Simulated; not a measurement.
# CBGe: results and run times by method

CBGe has 3 atoms, and is taken here as neutral and with spin multiplicity 2. A run at the CCSDT(Q)/cc-pVTZ level (103 basis functions) needed 41 s, on one NVIDIA H100 GPU and 2 threads of an AMD EPYC 7R13 (Zen 3). Every run below took under a minute.

Neighbour distances: Ge–C 1.83 Å. No bond of normal length joins B and CGe, which come within 2.55 Å. The geometry need not be a minimum. Single points, computed with an electronic-structure code. Settings: cc-pVTZ (103 functions).

| Method | Energy (hartree) | Correlation energy (hartree) | Dipole (D) | Wall time | Hardware | Notes |
| --- | --- | --- | --- | --- | --- | --- |
| PBE | −2139.25794 | – | – | 14 s | 1 × NVIDIA H100 + 2 threads, AMD EPYC 7R13 (Zen 3) | unrestricted |
| r²SCAN | −2139.60257 | – | 2.24 | 18 s | 1 × NVIDIA H100 + 2 threads, AMD EPYC 7R13 (Zen 3) | unrestricted; also forces |
| HF | −2137.66206 | – | – | 37 s | 1 thread, AMD EPYC 7R13 (Zen 3) | unrestricted |
| B3LYP | −2139.70185 | – | – | 2.8 s | 1 × NVIDIA H100 + 2 threads, AMD EPYC 7R13 (Zen 3) | unrestricted |
| PBE0 | −2139.29600 | – | 3.45 | 4.0 s | 1 × NVIDIA H100 + 2 threads, AMD EPYC 7R13 (Zen 3) | unrestricted; also forces |
| ωB97X-V | −2139.41465 | – | – | 4.4 s | 1 × NVIDIA H100 + 2 threads, AMD EPYC 7R13 (Zen 3) | unrestricted |
| B2PLYP | −2139.16521 | – | – | 8.0 s | 1 × NVIDIA H100 + 2 threads, AMD EPYC 7R13 (Zen 3) | 16 frozen orbitals; unrestricted |
| RPA@PBE | −2138.13446 | −0.58242 | – | 4.0 s | 1 × NVIDIA H100 + 2 threads, AMD EPYC 7R13 (Zen 3) | 16 frozen orbitals; unrestricted |
| SC-NEVPT2(3,3) | −2137.91051 | – | – | 14 s | 1 × NVIDIA H100 + 2 threads, AMD EPYC 7R13 (Zen 3) | frozen core; restricted open-shell |
| BCCD(T) | −2137.97417 | −0.36695 | – | 12 s | 1 × NVIDIA H100 + 2 threads, AMD EPYC 7R13 (Zen 3) | 16 frozen orbitals; restricted open-shell |
| CCSDT(Q) | −2137.98066 | −0.37343 | – | 41 s | 1 × NVIDIA H100 + 2 threads, AMD EPYC 7R13 (Zen 3) | 16 frozen orbitals; restricted open-shell |

No ratio to PBE is drawn for the higher levels, because of different settings or searches for a lower state. ⟨S²⟩ of the unrestricted determinant reaches 2.56, against 0.75 for a pure spin state. The T1 diagnostic reaches 0.069, so coupled cluster is less dependable here than usual.

Another geometry was used too. Neighbour distances: Ge–C 1.83 Å, B–Ge 1.89 Å. The geometry need not be a minimum. Single points, computed with an electronic-structure code. Settings: unrestricted.

| Method | Basis | Energy (hartree) | Correlation energy (hartree) | Wall time | Hardware | Notes |
| --- | --- | --- | --- | --- | --- | --- |
| PBE | cc-pVTZ (103 functions) | −2139.28841 | – | 4.0 s | 1 × NVIDIA H100 + 2 threads, AMD EPYC 7R13 (Zen 3) |  |
| MP2 | 6-31G* (65 functions) | −2137.53104 | −0.19832 | 11 s | 1 thread, Arm Neoverse V2 | 16 frozen orbitals |

No cost ratio is given, since the runs differ in hardware and settings. ⟨S²⟩ of the unrestricted determinant reaches 2.42, against 0.75 for a pure spin state.

The CCSDT(Q)/cc-pVTZ run was launched with `dft run in.yaml --threads 2 --pin off --events-out ev --progress --plain --max-ram 16896MiB --backend cuda --devices 0, --max-vram 18GiB`.

Times are wall-clock times, each measured once on a host shared with other jobs, which makes it rough. Other jobs may have used the GPU too. The times of the program are those of a development build of December 2026. Unless noted, its times include a search for a lower state from other starts. Results belong to these settings; their convergence is not shown here.
